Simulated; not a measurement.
# Si3H4O3Cl2 at 3 levels of theory: results, times and hardware

Si3H4O3Cl2 has 12 atoms, and is taken here as neutral and with spin multiplicity 3, which need not be its ground state. A run at the PBE0-D4/def2-TZVP level (302 basis functions) took 17 s, on one NVIDIA H100 GPU and 2 threads of an AMD EPYC 7R13 (Zen 3). Every run below took under a minute.

Neighbour distances: Si–Cl 2.05 Å, Si–O 1.66 to 1.69 Å, Si–H 1.50 Å. Single points, computed with an electronic-structure code. Settings: def2-TZVP (302 functions); unrestricted; no search from other starts. Each run used one NVIDIA H100 GPU and 2 threads of an AMD EPYC 7R13 (Zen 3).

| Method | Energy (hartree) | Wall time | Notes |
| --- | --- | --- | --- |
| PBE-D4 | −2016.24309 | 11 s | started from an earlier run |
| r²SCAN-D4 | −2017.04549 | 16 s | started from an earlier run |
| PBE0-D4 | −2016.35618 | 17 s |  |

No ratio to PBE-D4 is drawn for r²SCAN-D4 or PBE0-D4, because of different settings or a start from an earlier run.

The PBE0-D4 run was launched with `dft run in.yaml --threads 2 --pin off --events-out ev --progress --plain --max-ram 32768MiB --backend cuda --devices 0, --max-vram 18GiB`.

Times are wall-clock times, each measured once on a shared host, where other jobs can slow it. Other jobs may have used the GPU too. The program was a development build of December 2026, and later builds may differ in speed. The results hold for the settings shown, and need not be converged.
